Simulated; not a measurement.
# Timings for Sn36HSe36: PBE, HSE06 and more

The system is a supercell of composition Sn36HSe36 with a charge of +1 per cell. A run at the HSE06 level (73 atoms, 1×1×1 shifted k mesh) took 57 s, on one NVIDIA H100 GPU and 4 threads of an AMD EPYC 7R13 (Zen 3), building on an earlier run. Every run below took under a minute.

Cell: 73 atoms, edges of 11.812, 12.624 and 13.676 Å, angles of 90°, 27.94 Å³ per atom. Single points with forces, computed with an electronic-structure code. Settings: no spin polarisation. Each one ran with one NVIDIA H100 GPU and 4 threads of an AMD EPYC 7R13 (Zen 3).

| Method | Basis | k mesh | Gap (eV) | Largest force (eV/Å) | Wall time | Notes |
| --- | --- | --- | --- | --- | --- | --- |
| PBE | PAW (an earlier set), 420 eV | 2×2×2 shifted | 1.26 | 0.038 | 22 s | started from an earlier run; also populations and analysis of states |
| r²SCAN | PAW (an earlier set), 500 eV | 1×1×1 shifted | 1.57 | 0.338 | 15 s |  |
| HSE06 | PAW (an earlier set), 420 eV | 1×1×1 shifted | 1.81 | 0.388 | 57 s | started from an earlier run; also populations and analysis of states |

No ratio to PBE is drawn for r²SCAN or HSE06, since the runs differ in settings.

Times are wall-clock times, each measured once on a shared host, where other jobs can slow it. Other jobs may have used the GPU too. The program was a development build of December 2026, and later builds may differ in speed. Gaps lie between the cell's highest filled and lowest empty level on the k mesh. The results hold for the settings shown, and need not be converged.
